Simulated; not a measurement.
# MgYAl: results and run times by method

The system is a crystal of composition MgYAl. A relaxation of cell and atoms at the r²SCAN level (9 atoms, 6×6×8 k mesh) needed 7.5 min, on 1 thread of an AMD EPYC (Zen 3).

Starting cell: 9 atoms, space group P-62m, edges of 7.357, 7.357 and 4.550 Å, angles of 90°, 90° and 120°, 23.70 Å³ per atom. Relaxations of cell and atoms, run with an electronic-structure code. Settings: a 6×6×8 k mesh; no spin polarisation.
- PBE (plane waves to 420 eV with PAW): 90 s on 1 thread of an Arm Neoverse V1; relaxed volume 23.78 Å³/atom, no gap
- r²SCAN (plane waves to 500 eV with PAW): 7.5 min on 1 thread of an AMD EPYC (Zen 3); relaxed volume 23.73 Å³/atom, no gap

No ratio is drawn from the two times, since the runs differ in hardware and settings.

The r²SCAN run was launched with `dft run input.yaml --threads 1 --pin off --max-ram 2560MiB --backend cpu --events-out ev --progress --plain --runs-dir out`.

Each time is the wall time of a single run on a host shared with other jobs, which makes it rough. The program was a development build of December 2026, and later builds may differ in speed. The results hold for the settings shown, and need not be converged.
